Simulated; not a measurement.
# CH6Ge2: results and run times by method

CH6Ge2 (SMILES [CH3][GeH]=[GeH2]) has 9 atoms, and is taken here as neutral and with spin multiplicity 1. A run at the r²SCAN-D4/def2-SVP level (108 basis functions) finished in 1.1 s, on 2 threads of an Intel Xeon Platinum 8488C (Sapphire Rapids). Every run below took under ten seconds.

Neighbour distances: Ge–Ge 2.50 Å, Ge–C 2.01 Å, Ge–H 1.60 to 1.63 Å, C–H 1.09 Å. Single points, run with an electronic-structure code. Each run used 2 threads of an Intel Xeon Platinum 8488C (Sapphire Rapids).

| Method | Basis | Energy (hartree) | HOMO–LUMO gap (eV) | Wall time | Notes |
| --- | --- | --- | --- | --- | --- |
| r²SCAN-D4 | def2-SVP (108 functions) | −4195.07498 | 2.56 | 1.1 s | no search from other starts |
| HF | STO-3G (47 functions) | −4144.29342 | – | 0.24 s |  |

No ratio is drawn from the two times, since the runs differ in settings.

The r²SCAN-D4/def2-SVP run was launched with `dft run input.yaml --threads 2 --pin off --max-ram 4350MiB --events-out events.jsonl --progress --plain --runs-dir runs`.

Each time is the wall time of a single run on a shared host, where other jobs can slow it. The program was a development build of December 2026, and later builds may differ in speed. Unless noted, its times include a search for a lower state from other starts. Results belong to these settings; their convergence is not shown here.
